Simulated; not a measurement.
# Timings for AgBGeSiH: HF and r²SCAN

AgBGeSiH has 5 atoms, and is taken here as neutral and with spin multiplicity 2. A run at the r²SCAN-D4/def2-SVP level (100 basis functions) needed 1.8 s, on 2 threads of an AMD EPYC 9R45 (Zen 5). Every run below took under a minute.

Neighbour distances include: Ag–Ge 2.43 Å, Ag–Si 3.13 Å, Ag–B 2.10 Å, Ge–Si 2.37 Å. Single points, run with an electronic-structure code. Settings: unrestricted. Hardware for each run: 2 threads of an AMD EPYC 9R45 (Zen 5).

| Method | Basis | Energy (hartree) | Wall time | Notes |
| --- | --- | --- | --- | --- |
| r²SCAN-D4 | def2-SVP (100 functions) | −2538.46325 | 1.8 s | no search from other starts; core potential |
| HF | STO-3G (60 functions) | −7508.76298 | 12 s |  |

No cost ratio is given, since the runs differ in settings. ⟨S²⟩ of the unrestricted determinant reaches 2.39, against 0.75 for a pure spin state.

The r²SCAN-D4/def2-SVP run was launched with `dft run input.yaml --threads 2 --pin off --max-ram 4350MiB --events-out events.jsonl --progress --plain --runs-dir runs`.

Times are wall-clock times, each measured once on a shared host, where other jobs can slow it. The program was a development build of December 2026, and later builds may differ in speed. Unless noted, its times include a search for a lower state from other starts. The results hold for the settings shown, and need not be converged.
